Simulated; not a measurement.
How long does CCSD(T) take for Si2H4SO?

Si2H4SO (SMILES O[SiH]1[SiH2]S1) has 8 atoms, and is taken here as neutral and with spin multiplicity 1. A run at the CCSD(T)/def2-TZVPP level (213 basis functions) needed 86 s, on 2 threads of an Arm Neoverse V2. Every run below took under five minutes.

Neighbour distances include: Si–S 2.13 to 2.17 Å, Si–Si 2.25 Å, Si–O 1.64 Å, Si–H 1.47 to 1.48 Å. Single points, run with an electronic-structure code. Hardware for each run: 2 threads of an Arm Neoverse V2.

Method      Basis                       Energy (hartree)  Correlation energy (hartree)  HOMO–LUMO gap (eV)  Dipole (D)  Wall time  Notes
LDA         def2-TZVPP (213 functions)  −1050.71060       –                             4.58                –           1.8 s
BLYP-D4     def2-TZVPP (213 functions)  −1054.94084       –                             4.67                –           3.0 s
B97M-V      def2-TZVPP (213 functions)  −1054.68316       –                             5.15                –           13 s
r²SCAN-D4   def2-TZVPP (213 functions)  −1054.83921       –                             5.20                1.50        7.5 s      also forces
HSE06-D4    def2-TZVPP (213 functions)  −1054.47158       –                             5.82                –           4.6 s
PBE0-D4     def2-TZVPP (213 functions)  −1054.49584       –                             6.59                –           4.3 s
r²SCAN0-D4  def2-TZVPP (213 functions)  −1054.81543       –                             6.90                –           8.0 s
PBE-QIDH    def2-TZVPP (213 functions)  −1054.22246       –                             –                   –           7.5 s      16 frozen orbitals
MP2         def2-QZVPP (387 functions)  −1053.46909       −0.70457                      –                   –           24 s       16 frozen orbitals
RPA@PBE     def2-TZVPP (213 functions)  −1053.77143       −1.09876                      –                   –           6.5 s      16 frozen orbitals
CCSD(T)     def2-TZVPP (213 functions)  −1053.45336       −0.72151                      –                   –           86 s       16 frozen orbitals

On like hardware and at like settings, PBE-QIDH/def2-TZVPP took about 4.3 times as long as LDA/def2-TZVPP, RPA@PBE/def2-TZVPP about 3.7 times and CCSD(T)/def2-TZVPP about 49 times. No ratio to LDA/def2-TZVPP is drawn for r²SCAN-D4/def2-TZVPP or MP2/def2-QZVPP, since the runs differ in settings.

The CCSD(T)/def2-TZVPP run was launched with:
    dft run in.yaml --threads 2 --pin off --events-out ev --progress --plain --max-ram 4352MiB

Times are wall-clock times, each measured once on a host shared with other jobs, which makes it rough. The program was a development build of December 2026, and later builds may differ in speed. Unless noted, its times include a search for a lower state from other starts. The results hold for the settings shown, and need not be converged.
